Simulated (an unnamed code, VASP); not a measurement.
# How long does r²SCAN take for CuTlF2?

The system is a crystal of composition CuTlF2. A relaxation of cell and atoms at the r²SCAN+rVV10 level (8 atoms, 6×6×6 k mesh) took 5.1 h in VASP, with 1 MPI rank on an Intel Xeon.

Starting cell: 8 atoms, space group I4_1/amd, edges of 6.029 Å, angles of 126.3°, 126.3° and 79.4°, 17.20 Å³ per atom. Relaxation of cell and atoms, computed with VASP 6.6.1. Settings: plane waves to 660 eV with PAW (Cu, F, Tl_d); a 6×6×6 k mesh; no spin polarisation. r²SCAN+rVV10 took 5.1 h with 1 MPI rank on an Intel Xeon. Result: relaxed volume 16.82 Å³/atom, gap 1.56 eV.

The time of r²SCAN+rVV10 includes a first relaxation with PBE, which took 68 min.

Starting cell: 8 atoms, space group I4_1/amd, edges of 6.628 Å, angles of 132.8°, 132.8° and 68.9°, 19.21 Å³ per atom. Relaxation of cell and atoms, run with the unnamed code. Settings: plane waves to 420 eV with PAW; a 6×6×6 k mesh; no spin polarisation; PBEsol. Result: relaxed volume 17.20 Å³/atom, gap 1.36 eV.

Each step of the r²SCAN+rVV10 run was launched with `mpirun -np 1 vasp_std > vasp.out`.

Each time is the wall time of a single run on a shared host, where other jobs can slow it. The unnamed code was a development build of December 2026. Gaps are read on the k mesh, which can miss the band edges. Results belong to these settings; their convergence is not shown here.
